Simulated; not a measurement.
C2H9NOSi2: results and run times by method

C2H9NOSi2 (SMILES C=C[SiH](O)N[SiH3]) has 15 atoms, and is taken here as neutral and with spin multiplicity 1. A run at the CCSD(T)/def2-SVP level (137 basis functions) needed 62 s, on 2 threads of an Intel Xeon at 2.5 GHz (Skylake/Cascade Lake). Every run below took under five minutes.

Neighbour distances include: Si–O 1.67 Å, Si–N 1.74 Å, Si–C 1.86 Å, C–C 1.34 Å. Single points, computed with an electronic-structure code. Each one ran with 2 threads of an Intel Xeon at 2.5 GHz (Skylake/Cascade Lake).

Method   Basis                       Energy (hartree)  Correlation energy (hartree)  Wall time  Notes
MP2      def2-TZVPP (334 functions)  −789.38311        −1.02235                      41 s       14 frozen orbitals
CCSD(T)  def2-SVP (137 functions)    −788.80392        −0.90933                      62 s       14 frozen orbitals

No ratio is drawn from the two times, since the runs differ in settings.

Another geometry was used too. Neighbour distances include: Si–O 1.63 Å, Si–N 1.73 to 1.74 Å, Si–C 1.88 Å, C–C 1.32 Å. Single point, computed with an electronic-structure code. Settings: def2-SVP (137 functions); no search from other starts. r²SCAN-D4 took 9.3 s on 2 threads of an Intel Xeon at 2.5 GHz (Skylake/Cascade Lake). Result: energy −790.13820 hartree, HOMO–LUMO gap 5.29 eV.

The CCSD(T)/def2-SVP run was launched with:
    dft run input.yaml --threads 2 --pin off --max-ram 5220MiB --events-out events.jsonl --progress --plain --runs-dir runs

Times are wall-clock times, each measured once on a shared host, where other jobs can slow it. The times of the program are those of a development build of December 2026. Unless noted, its times include a search for a lower state from other starts. The results hold for the settings shown, and need not be converged.
